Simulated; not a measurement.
# CH4BF: results and run times by method

CH4BF has 7 atoms, and is taken here as neutral and with spin multiplicity 1. A run at the r²SCAN-D4/def2-SVP level (62 basis functions) took 0.89 s, on 2 threads of an Arm Neoverse V1. Every run below took under ten seconds.

Neighbour distances: C–F 1.36 Å, C–H 1.09 to 1.16 Å, B–H 1.17 Å. No bond of normal length joins CH3F and BH, which come within 1.59 Å. Single points, computed with an electronic-structure code. Each run used 2 threads of an Arm Neoverse V1.

| Method | Basis | Energy (hartree) | Wall time | Notes |
| --- | --- | --- | --- | --- |
| r²SCAN-D4 | def2-SVP (62 functions) | −164.78645 | 0.89 s | no search from other starts |
| HF | STO-3G (19 functions) | −161.89934 | 0.08 s |  |

No cost ratio is given, since the runs differ in settings.

The r²SCAN-D4/def2-SVP run was launched with `dft run input.yaml --threads 2 --pin off --max-ram 4350MiB --events-out events.jsonl --progress --plain --runs-dir runs`.

Each time is the wall time of a single run on a host shared with other jobs, which makes it rough. The program was a development build of December 2026, and later builds may differ in speed. Unless noted, its times include a search for a lower state from other starts. The results hold for the settings shown, and need not be converged.
